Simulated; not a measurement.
# C3H4FNO: results and run times by method

C3H4FNO (SMILES NC(=O)C=CF) has 10 atoms, and is taken here as neutral and with spin multiplicity 1. A run at the CCSD(T)/def2-SVP level (104 basis functions) finished in 13 s, on 2 threads of an Arm Neoverse V1.

Neighbour distances include: C–F 1.35 Å, C–O 1.23 Å, C–N 1.37 Å, C–C 1.34 to 1.50 Å. Single points, run with an electronic-structure code. Each one ran with 2 threads of an Arm Neoverse V1.
- MP2 (def2-TZVPP, 242 functions; 6 frozen orbitals): 6.3 s; energy −345.97075 hartree, correlation energy −1.15781 hartree
- CCSD(T) (def2-SVP, 104 functions; 6 frozen orbitals): 13 s; energy −345.38479 hartree, correlation energy −0.98285 hartree

No ratio is drawn from the two times, since the runs differ in settings.

Another geometry was used too. Neighbour distances include: C–F 1.32 Å, C–O 1.21 Å, C–N 1.36 Å, C–C 1.33 to 1.49 Å. Single point, run with an electronic-structure code. Settings: def2-SVP (104 functions); no search from other starts. r²SCAN-D4 took 1.6 s on 2 threads of an Arm Neoverse V1. Result: energy −346.09263 hartree.

The CCSD(T)/def2-SVP run was launched with `dft run input.yaml --threads 2 --pin off --max-ram 4350MiB --events-out events.jsonl --progress --plain --runs-dir runs`.

Each time is the wall time of a single run on a host shared with other jobs, which makes it rough. The program was a development build of December 2026, and later builds may differ in speed. Unless noted, its times include a search for a lower state from other starts. The results hold for the settings shown, and need not be converged.
